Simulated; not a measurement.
# BHSF2: results and run times by method

BHSF2 has 5 atoms, and is taken here as neutral and with spin multiplicity 1. A run at the CCSD(T)/def2-TZVPP level (149 basis functions) took 7.5 s, on 2 threads of an Intel Xeon 6975P-C (Granite Rapids).

Neighbour distances: B–S 1.62 Å, B–F 1.27 Å, F–H 0.93 Å. No bond of normal length joins BSF and HF, which come within 2.37 Å. Single points, run with an electronic-structure code. Each one ran with 2 threads of an Intel Xeon 6975P-C (Granite Rapids).

| Method | Basis | Energy (hartree) | Correlation energy (hartree) | HOMO–LUMO gap (eV) | Wall time | Notes |
| --- | --- | --- | --- | --- | --- | --- |
| LDA | def2-TZVPP (149 functions) | −620.59673 | – | – | 0.40 s |  |
| PBE-D4 | def2-TZVPP (149 functions) | −623.12239 | – | – | 0.65 s |  |
| B97M-V | def2-TZVPP (149 functions) | −623.35625 | – | – | 1.9 s |  |
| r²SCAN-D4 | def2-TZVPP (149 functions) | −623.39273 | – | – | 1.2 s |  |
| HF | STO-3G (25 functions) | −614.21493 | – | – | 0.10 s |  |
| B3LYP-D4 | def2-TZVPP (149 functions) | −623.54545 | – | – | 0.90 s |  |
| PBE0-D4 | def2-TZVPP (149 functions) | −623.15398 | – | 8.09 | 0.90 s |  |
| ωB97M-V | def2-TZVPP (149 functions) | −623.43898 | – | – | 2.3 s |  |
| B2PLYP | def2-TZVPP (149 functions) | −623.26618 | – | – | 1.4 s | 8 frozen orbitals |
| MP2 | def2-QZVPP (271 functions) | −622.73025 | −0.84605 | – | 4.0 s | 8 frozen orbitals |
| RPA@PBE | def2-TZVPP (149 functions) | −623.00951 | −1.19209 | – | 1.4 s | 8 frozen orbitals |
| CCSD(T) | def2-TZVPP (149 functions) | −622.68287 | −0.81975 | – | 7.5 s | 8 frozen orbitals |

On like hardware and at like settings, B2PLYP/def2-TZVPP took about 0.76 times as long as B97M-V/def2-TZVPP, RPA@PBE/def2-TZVPP about 0.74 times and CCSD(T)/def2-TZVPP about 4.0 times. A ratio under one can come from fewer iterations or a quieter host. No ratio to B97M-V/def2-TZVPP is drawn for B3LYP-D4/def2-TZVPP, PBE0-D4/def2-TZVPP or MP2/def2-QZVPP, because of different settings or a very short run.

The CCSD(T)/def2-TZVPP run was launched with `dft run in.yaml --threads 2 --pin off --events-out ev --progress --plain --max-ram 4352MiB`.

Times are wall-clock times, each measured once on a host shared with other jobs, which makes it rough. The times of the program are those of a development build of December 2026. Unless noted, its times include a search for a lower state from other starts. Results belong to these settings; their convergence is not shown here.
